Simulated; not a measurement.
# C4H11BGe: results and run times by method

C4H11BGe (SMILES B[C]1([GeH3])CCC1) has 17 atoms, and is taken here as neutral and with spin multiplicity 3, which need not be its ground state. A run at the PBE0/def2-SVPD level (226 basis functions) needed 62 s, on 2 threads of an Intel Xeon at 2.5 GHz (Skylake/Cascade Lake). Every run below took under five minutes.

Neighbour distances include: Ge–C 2.02 Å, C–C 1.55 to 1.56 Å, B–C 1.53 Å, Ge–H 1.54 Å. Single point, computed with an electronic-structure code. Settings: def2-SVPD (226 functions); unrestricted. PBE0 took 62 s on 2 threads of an Intel Xeon at 2.5 GHz (Skylake/Cascade Lake). Result: energy −2259.79273 hartree.

Another geometry was used too. Neighbour distances include: Ge–C 2.01 Å, C–C 1.53 to 1.54 Å, B–C 1.54 Å, Ge–H 1.50 to 1.51 Å. Single point, computed with an electronic-structure code. Settings: def2-SVP (157 functions); unrestricted; no search from other starts. r²SCAN-D4 took 16 s on 2 threads of an Intel Xeon at 2.5 GHz (Skylake/Cascade Lake). Result: energy −2260.15322 hartree.

The PBE0/def2-SVPD run was launched with `dft run input.yaml --threads 2 --pin off --max-ram 5220MiB --events-out events.jsonl --progress --plain --runs-dir runs`.

Each time is the wall time of a single run on a host shared with other jobs, which makes it rough. The times of the program are those of a development build of December 2026. Unless noted, its times include a search for a lower state from other starts. Results belong to these settings; their convergence is not shown here.
